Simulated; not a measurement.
# LiYSe2 at 2 levels of theory: results, times and hardware

The system is a crystal of composition LiYSe2. A relaxation of cell and atoms at the r²SCAN+rVV10 level (8 atoms, 6×6×2 k mesh) finished in 57 s, on 4 threads of an AMD EPYC 7R43 (Zen 3).

Starting cell: 8 atoms, space group P6_3/mmc, edges of 3.994, 3.994 and 13.444 Å, angles of 90°, 90° and 120°, 23.21 Å³ per atom. Relaxation of cell and atoms, run with an electronic-structure code. Settings: plane waves to 500 eV with PAW; a 6×6×2 k mesh; no spin polarisation. r²SCAN+rVV10 took 57 s on 4 threads of an AMD EPYC 7R43 (Zen 3). Result: relaxed volume 23.84 Å³/atom, gap 1.80 eV.

Starting cell: 8 atoms, space group P1, edges of 3.929, 3.997 and 13.422 Å, angles of 91.3°, 89.7° and 121.1°, 22.56 Å³ per atom. Relaxation of cell and atoms, run with an electronic-structure code. Settings: plane waves to 420 eV with PAW; a 6×6×2 k mesh; no spin polarisation. PBEsol took 3.6 min on 4 threads of an AMD EPYC 7R43 (Zen 3). Result: relaxed volume 22.33 Å³/atom, gap 1.59 eV.

The r²SCAN+rVV10 run was launched with `dft run input.yaml --threads 4 --pin off --max-ram 4608MiB --backend cpu --events-out ev --progress --plain --runs-dir out`.

Each time is the wall time of a single run on a shared host, where other jobs can slow it. The times of the program are those of a development build of December 2026. Gaps are read on the k mesh, which can miss the band edges. The results hold for the settings shown, and need not be converged.
